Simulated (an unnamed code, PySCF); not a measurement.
# How long does PBE0 take for C6H7PS?

C6H7PS (SMILES c1pcc(C2CC2)s1) has 15 atoms, and is taken here as neutral and with spin multiplicity 1. A TDDFT calculation at the PBE0/def2-SVPD level (227 basis functions) needed 34 s in PySCF, on 1 thread of an Arm Neoverse V2.

Neighbour distances: C–S 1.71 to 1.73 Å, C–P 1.70 to 1.77 Å, C–C 1.36 to 1.50 Å, C–H 1.08 to 1.09 Å. Single points, run with the unnamed code. Each one ran with 4 threads of an Arm Neoverse V1.

| Method | Basis | Energy (hartree) | Notes |
| --- | --- | --- | --- |
| r²SCAN-D4 | def2-SVP (155 functions) | −971.76779 | no search from other starts |
| HF | STO-3G (55 functions) | −958.54409 |  |

Another geometry was used too. Neighbour distances: C–S 1.71 to 1.73 Å, C–P 1.70 to 1.76 Å, C–C 1.36 to 1.51 Å, C–H 1.08 Å. TDDFT calculation with polarisability, run with PySCF 2.14.0 (with in-house routines). Settings: def2-SVPD (227 functions); density fitting. PBE0 (6 singlets and 2 triplets) took 34 s on 1 thread of an Arm Neoverse V2. Result: lowest singlet excitation 4.68 eV, HOMO–LUMO gap 5.28 eV.

The r²SCAN-D4/def2-SVP run was launched with `dft run input.yaml --threads 4 --pin off --max-ram 7830MiB --events-out events.jsonl --progress --plain --runs-dir runs`.

Times are wall-clock times, each measured once on a shared host, where other jobs can slow it. The results hold for the settings shown, and need not be converged.
